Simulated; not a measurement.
# C2H7CuSi at 4 levels of theory: results, times and hardware

C2H7CuSi (SMILES C[Si+](C)[CuH-]) has 11 atoms, and is taken here as neutral and with spin multiplicity 1. A run at the CCSD(T)/def2-SVP level (112 basis functions) finished in 11 s, on 2 threads of an Intel Xeon 6975P-C (Granite Rapids).

Neighbour distances: Cu–Si 2.24 Å, Si–C 1.89 Å, Cu–H 1.54 Å, C–H 1.10 to 1.11 Å. Single points, computed with an electronic-structure code. Each run used 2 threads of an Intel Xeon 6975P-C (Granite Rapids).

| Method | Basis | Energy (hartree) | Correlation energy (hartree) | HOMO–LUMO gap (eV) | Dipole (D) | Wall time | Notes |
| --- | --- | --- | --- | --- | --- | --- | --- |
| PBE0 | def2-TZVPD (228 functions) | −2009.97824 | – | 3.26 | 5.55 | 5.4 s | also forces |
| MP2 | def2-TZVPP (266 functions) | −2009.03442 | −1.38227 | – | – | 5.1 s | 12 frozen orbitals |
| CCSD(T) | def2-SVP (112 functions) | −2008.07180 | −0.84237 | – | – | 11 s | 12 frozen orbitals |

No ratio to PBE0/def2-TZVPD is drawn for MP2/def2-TZVPP or CCSD(T)/def2-SVP, since the runs differ in settings.

Another geometry was used too. Neighbour distances: Cu–Si 2.26 Å, Si–C 1.93 Å, Cu–H 1.55 Å, C–H 1.09 Å. Single point, run with an electronic-structure code. Settings: def2-SVP (112 functions); no search from other starts. r²SCAN-D4 took 1.4 s on 2 threads of an Intel Xeon 6975P-C (Granite Rapids). Result: energy −2009.91944 hartree, HOMO–LUMO gap 1.32 eV.

The CCSD(T)/def2-SVP run was launched with `dft run input.yaml --threads 2 --pin off --max-ram 4350MiB --events-out events.jsonl --progress --plain --runs-dir runs`.

Times are wall-clock times, each measured once on a host shared with other jobs, which makes it rough. The program was a development build of December 2026, and later builds may differ in speed. Unless noted, its times include a search for a lower state from other starts. Results belong to these settings; their convergence is not shown here.
